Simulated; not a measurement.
# What HF and r²SCAN cost for C4H8N2Si

C4H8N2Si (SMILES Nn1cccc1[SiH3]) has 15 atoms, and is taken here as neutral and with spin multiplicity 1. A run at the r²SCAN-D4/def2-SVP level (142 basis functions) needed 2.2 s, on 2 threads of an Intel Xeon 6975P-C (Granite Rapids). Every run below took under ten seconds.

Neighbour distances include: Si–C 1.86 Å, N–N 1.39 Å, C–N 1.35 to 1.37 Å, C–C 1.37 to 1.40 Å. Single points, computed with an electronic-structure code. Each run used 2 threads of an Intel Xeon 6975P-C (Granite Rapids).
- r²SCAN-D4 (def2-SVP, 142 functions; no search from other starts): 2.2 s; energy −555.72328 hartree, HOMO–LUMO gap 5.08 eV
- HF (STO-3G, 47 functions): 0.30 s; energy −547.30298 hartree

No cost ratio is given, since the runs differ in settings.

The r²SCAN-D4/def2-SVP run was launched with `dft run input.yaml --threads 2 --pin off --max-ram 5220MiB --events-out events.jsonl --progress --plain --runs-dir runs`.

Times are wall-clock times, each measured once on a shared host, where other jobs can slow it. The program was a development build of December 2026, and later builds may differ in speed. Unless noted, its times include a search for a lower state from other starts. The results hold for the settings shown, and need not be converged.
